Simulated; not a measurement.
# How long does HSE06 take for MgSi46C48?

The system is a supercell of composition MgSi46C48 with a charge of −2 per cell. A run at the HSE06 level (95 atoms, 1×1×1 shifted k mesh) took 7.8 min, on 8 threads of an Intel Xeon Platinum 8259CL (Cascade Lake). Every run below took under ten minutes.

Cell: 95 atoms, edges of 10.718, 10.718 and 10.129 Å, angles of 90°, 90° and 120°, 10.61 Å³ per atom. Single points with forces, run with an electronic-structure code. Settings: a 1×1×1 shifted k mesh; no spin polarisation. Hardware for each run: 8 threads of an Intel Xeon Platinum 8259CL (Cascade Lake).

| Method | Basis | Gap (eV) | Largest force (eV/Å) | Wall time |
| --- | --- | --- | --- | --- |
| r²SCAN | PAW (an earlier set), 500 eV | 0.04 | 0.150 | 25 s |
| HSE06 | PAW (an earlier set), 420 eV | – | 0.425 | 7.8 min |

No cost ratio is given, since the runs differ in settings. At one k point in this cell, the results of HSE06 may be off.

The HSE06 run was launched with `dft run input.yaml --threads 8 --pin off --max-ram 19783MiB --backend cpu --events-out ev --progress --plain --runs-dir out`.

Times are wall-clock times, each measured once on a host shared with other jobs, which makes it rough. The program was a development build of December 2026, and later builds may differ in speed. Gaps lie between the cell's highest filled and lowest empty level on the k mesh. The results hold for the settings shown, and need not be converged.
